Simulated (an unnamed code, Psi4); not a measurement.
# The cost of calculations on C3H2

C3H2 has 5 atoms, and is taken here with a charge of +1 and with spin multiplicity 2.

Neighbour distances: C–C 1.26 Å, C–H 1.05 Å. Single points, run with the unnamed code. Settings: STO-3G (17 functions); unrestricted. Hardware for each run: 1 thread of an Arm Neoverse V1.

| Method | Energy (hartree) | Correlation energy (hartree) | Wall time | Notes |
| --- | --- | --- | --- | --- |
| PBE | −113.44809 | – | 4.2 s |  |
| revPBE | −113.58401 | – | 3.9 s |  |
| r²SCAN | −113.53981 | – | 11 s |  |
| HF | −112.92599 | – | 0.32 s |  |
| HSE06 | −113.45692 | – | 4.5 s |  |
| PBE0 | −113.46364 | – | 2.9 s |  |
| ωB97M-V | −113.58320 | – | 32 s |  |
| B2PLYP | −113.43021 | – | 3.6 s | 3 frozen orbitals |
| MP2 | −113.07144 | −0.14545 | 0.28 s | 3 frozen orbitals |
| RPA@PBE | −113.20323 | −0.30251 | 5.4 s | 3 frozen orbitals |
| CCSD(T) | −113.12375 | −0.19776 | 0.46 s | 3 frozen orbitals |
| CCSDT | −113.12569 | −0.19970 | 1.6 s | 3 frozen orbitals |
| CCSDT(Q) | −113.12661 | −0.20062 | 1.9 s | 3 frozen orbitals |
| CCSDTQ | −113.12650 | −0.20051 | 80 s | 3 frozen orbitals |
| full CI | −113.12665 | – | 3.8 min | 3 frozen orbitals |

No ratio to PBE is drawn for the higher levels, because of different settings or searches for a lower state. ⟨S²⟩ of the unrestricted determinant reaches 1.02, against 0.75 for a pure spin state. CCSDTQ lies 2.75 millihartree below CCSD(T). The T1 diagnostic reaches 0.050, so coupled cluster is less dependable here than usual.

The geometry is the same as above. Single points, computed with Psi4 1.11. Settings: cc-pVTZ (118 functions); unrestricted.

| Method | Energy (hartree) | Correlation energy (hartree) | Notes |
| --- | --- | --- | --- |
| ωB97M-V | −114.99754 | – |  |
| DSD-PBEP86 | −114.82167 | – | 3 frozen orbitals; density fitting for correlation |
| MP3 | −114.75124 | −0.40127 | 3 frozen orbitals |

No ratio to ωB97M-V is drawn for DSD-PBEP86 or MP3, since the runs differ in hardware and settings. ⟨S²⟩ of the unrestricted determinant reaches 0.91, against 0.75 for a pure spin state.

The MP3/cc-pVTZ run was launched with `psi4 job.inp job.out -n 1`.

Times are wall-clock times, each measured once on a shared host, where other jobs can slow it. The unnamed code was a development build of December 2026, and later builds may differ in speed. Unless noted, its times include a search for a lower state from other starts. Results belong to these settings; their convergence is not shown here.
